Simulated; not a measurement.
# What PBE and PBE0 cost for C3H7Cl3OTi

C3H7Cl3OTi has 15 atoms, and is taken here with a charge of +1 and with spin multiplicity 2. A run at the PBE0-D4/def2-TZVP level (322 basis functions) needed 75 s, on 4 threads of an Arm Neoverse V1. Every run below took under five minutes.

Neighbour distances include: Ti–Cl 2.19 to 2.20 Å, Ti–O 1.73 Å, C–O 1.43 Å, C–C 1.52 Å. Single points, run with an electronic-structure code. Settings: def2-TZVP (322 functions); unrestricted; no search from other starts. Each run used 4 threads of an Arm Neoverse V1.
- PBE-D4 (started from an earlier run): 40 s; energy −2422.85765 hartree
- LC-ωPBE (started from an earlier run): 58 s; energy −2423.10994 hartree
- PBE0-D4: 75 s; energy −2422.95923 hartree

No ratio to PBE-D4 is drawn for LC-ωPBE or PBE0-D4, because of different settings or a start from an earlier run.

The PBE0-D4 run was launched with `dft run in.yaml --threads 4 --pin off --events-out ev --progress --plain --max-ram 4787MiB`.

Each time is the wall time of a single run on a host shared with other jobs, which makes it rough. The program was a development build of December 2026, and later builds may differ in speed. The results hold for the settings shown, and need not be converged.
